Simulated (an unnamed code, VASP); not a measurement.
# Al4As3N at 3 levels of theory: results, times and hardware

The system is a crystal of composition Al4As3N. A run at the HSE06 level (8 atoms, 4×4×4 k mesh) needed 36 s in the unnamed code, on one NVIDIA H100 GPU and 2 threads of an AMD EPYC 7R13 (Zen 3).

Cell: 8 atoms, space group P-43m, edges of 5.329 Å, angles of 90°, 18.92 Å³ per atom. Single points with forces, stress and bands on a path, run with the unnamed code. Settings: no spin polarisation.
- PBE (plane waves to 420 eV with PAW; 6×6×6 mesh; also fields on a grid): 9.6 s on 2 threads of an AMD EPYC 7R13 (Zen 3); no gap, pressure 2.3 GPa, largest force 0.125 eV/Å
- r²SCAN (plane waves to 500 eV with PAW; 6×6×6 mesh): 9.6 s on 2 threads of an AMD EPYC 7R13 (Zen 3); gap 0.36 eV, pressure 0.0 GPa, largest force 0.011 eV/Å
- HSE06 (plane waves to 420 eV with PAW; 4×4×4 mesh; also fields on a grid): 36 s on one NVIDIA H100 GPU and 2 threads of an AMD EPYC 7R13 (Zen 3); gap 0.66 eV, pressure 0.0 GPa, largest force 0.083 eV/Å

No ratio to PBE is drawn for r²SCAN or HSE06, since the runs differ in hardware or settings.

Starting cell: 8 atoms, space group P-43m, edges of 5.374 Å, angles of 90°, 19.40 Å³ per atom. Relaxation of cell and atoms, run with VASP 6.6.1. Settings: plane waves to 660 eV with PAW (Al, As, N); a 4×4×4 k mesh; no spin polarisation. r²SCAN result: relaxed volume 18.91 Å³/atom, gap 0.34 eV.

r²SCAN includes a first relaxation with PBE.

Each step of the r²SCAN (VASP) run was launched with `mpirun -np 1 vasp_std > vasp.out`.

Each time is the wall time of a single run on a host shared with other jobs, which makes it rough. Other jobs may have used the GPU too. The times of the unnamed code are those of a development build of December 2026. Gaps are read on the k mesh, which can miss the band edges. Results belong to these settings; their convergence is not shown here.
